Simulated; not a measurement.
# How long does PBE0 take for C4H9S?

C4H9S (SMILES C1CC[SH+]C1) has 14 atoms, and is taken here with a charge of +1 and with spin multiplicity 1. A run at the PBE0-D4/def2-SVP level (119 basis functions) needed 0.78 s, on 4 threads of an Intel Xeon Platinum 8375C (Ice Lake).

Neighbour distances: C–S 1.82 to 1.84 Å, C–C 1.52 to 1.53 Å, S–H 1.35 Å, C–H 1.09 Å. Single points, computed with an electronic-structure code. Hardware for each run: 4 threads of an Intel Xeon Platinum 8375C (Ice Lake).

| Method | Basis | Energy (hartree) | Wall time | Notes |
| --- | --- | --- | --- | --- |
| LDA | def2-TZVPP | −552.97650 | 1.3 s |  |
| PBE-D4 | def2-TZVPP | −555.45983 | 1.9 s |  |
| r²SCAN-D4 | def2-TZVPP | −555.71988 | 3.2 s |  |
| B3LYP-D4 | def2-TZVPP | −555.88119 | 2.5 s |  |
| PBE0-D4 | def2-SVP (119 functions) | −555.20723 | 0.78 s |  |
| ωB97M-V | def2-TZVPP | −555.72922 | 6.4 s |  |
| B2PLYP | def2-TZVPP | −555.56073 | 5.1 s | 9 frozen orbitals |

On like hardware and at like settings, r²SCAN-D4/def2-TZVPP took about 1.7 times as long as PBE-D4/def2-TZVPP, ωB97M-V/def2-TZVPP about 3.3 times and B2PLYP/def2-TZVPP about 2.7 times. No ratio to PBE-D4/def2-TZVPP is drawn for PBE0-D4/def2-SVP, since the runs differ in settings.

The PBE0-D4/def2-SVP run was launched with `dft run input.yaml --threads 4 --pin off --max-ram 10240MiB --backend cpu --events-out ev --progress --plain --runs-dir out`.

Each time is the wall time of a single run on a shared host, where other jobs can slow it. The times of the program are those of a development build of December 2026. Unless noted, its times include a search for a lower state from other starts. Results belong to these settings; their convergence is not shown here.
